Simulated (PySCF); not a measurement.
# C5H8O2S: results and run times by method

C5H8O2S (SMILES C=CSCOC(C)=O) has 16 atoms, and is taken here as neutral and with spin multiplicity 1. An NMR calculation at the PBE0/pcSseg-1 level (183 basis functions) needed 32 s in PySCF, on 1 thread of an Arm Neoverse V1. Every run below took under five minutes.

Neighbour distances: C–S 1.76 to 1.82 Å, C–O 1.20 to 1.41 Å, C–C 1.32 to 1.50 Å, C–H 1.08 to 1.09 Å. NMR calculations, computed with PySCF 2.14.0 (with in-house routines). Settings: density fitting. Each run used 1 thread of an Arm Neoverse V1.

| Method | Basis | Mean C shielding (ppm) | Mean H shielding (ppm) | HOMO–LUMO gap (eV) | Wall time | Notes |
| --- | --- | --- | --- | --- | --- | --- |
| HCTH407 | pcseg-1 (156 functions) | 92.8 | 27.43 | 4.42 | 31 s |  |
| LC-ωPBE | def2-SVPD (237 functions) | 99.2 | 27.47 | 11.22 | 97 s | also field gradients |
| PBE0 | pcSseg-1 (183 functions) | 83.1 | 27.30 | 6.56 | 32 s | also field gradients and fields on a grid |

No ratio to HCTH407/pcseg-1 is drawn for LC-ωPBE/def2-SVPD or PBE0/pcSseg-1, since the runs differ in settings.

Times are wall-clock times, each measured once on a host shared with other jobs, which makes it rough. Results belong to these settings; their convergence is not shown here.
